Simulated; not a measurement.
# The cost of calculations on C5H5NS

C5H5NS (SMILES C=C(C#N)C=CS) has 12 atoms, and is taken here as neutral and with spin multiplicity 1. A run at the r²SCAN-D4/def2-SVP level (127 basis functions) needed 5.1 s, on 2 threads of an Intel Xeon at 2.5 GHz (Skylake/Cascade Lake). Every run below took under ten seconds.

Neighbour distances include: C–S 1.74 Å, C–N 1.15 Å, C–C 1.34 to 1.45 Å, S–H 1.33 Å. Single points, run with an electronic-structure code. Each run used 2 threads of an Intel Xeon at 2.5 GHz (Skylake/Cascade Lake).
- r²SCAN-D4 (def2-SVP, 127 functions; no search from other starts): 5.1 s; energy −645.93947 hartree, HOMO–LUMO gap 3.11 eV
- HF (STO-3G, 44 functions): 0.80 s; energy −636.74159 hartree

No cost ratio is given, since the runs differ in settings.

The r²SCAN-D4/def2-SVP run was launched with `dft run input.yaml --threads 2 --pin off --max-ram 5220MiB --events-out events.jsonl --progress --plain --runs-dir runs`.

Times are wall-clock times, each measured once on a host shared with other jobs, which makes it rough. The program was a development build of December 2026, and later builds may differ in speed. Unless noted, its times include a search for a lower state from other starts. Results belong to these settings; their convergence is not shown here.
